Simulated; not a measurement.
# What PBE and CCSD(T) cost for C3H5B

C3H5B has 9 atoms, and is taken here as neutral and with spin multiplicity 1. A run at the CCSD(T)/def2-TZVPP level (194 basis functions) finished in 39 s, on 2 threads of an Arm Neoverse V2. Every run below took under a minute.

Neighbour distances: C–C 1.21 Å, B–C 1.38 to 1.46 Å, C–H 1.07 to 1.09 Å, H–H 0.75 Å. No bond of normal length joins C3H3B and H2, which come within 3.02 Å. Single points, computed with an electronic-structure code. Settings: def2-TZVPP (194 functions). Hardware for each run: 2 threads of an Arm Neoverse V2.

| Method | Energy (hartree) | Correlation energy (hartree) | HOMO–LUMO gap (eV) | Wall time | Notes |
| --- | --- | --- | --- | --- | --- |
| PBE-D4 | −141.88051 | – | – | 1.4 s |  |
| r²SCAN-D4 | −141.98907 | – | – | 2.5 s |  |
| B3LYP-D4 | −142.10710 | – | – | 1.9 s |  |
| PBE0-D4 | −141.89243 | – | 4.36 | 1.8 s |  |
| ωB97M-V | −142.00662 | – | – | 6.0 s |  |
| CCSD(T) | −141.74728 | −0.64107 | – | 39 s | 4 frozen orbitals |

With matching settings and hardware, r²SCAN-D4 took about 1.8 times as long as PBE-D4, ωB97M-V about 4.3 times and CCSD(T) about 28 times.

The CCSD(T) run was launched with `dft run in.yaml --threads 2 --pin off --events-out ev --progress --plain --max-ram 4352MiB`.

Times are wall-clock times, each measured once on a host shared with other jobs, which makes it rough. The program was a development build of December 2026, and later builds may differ in speed. Unless noted, its times include a search for a lower state from other starts. The results hold for the settings shown, and need not be converged.
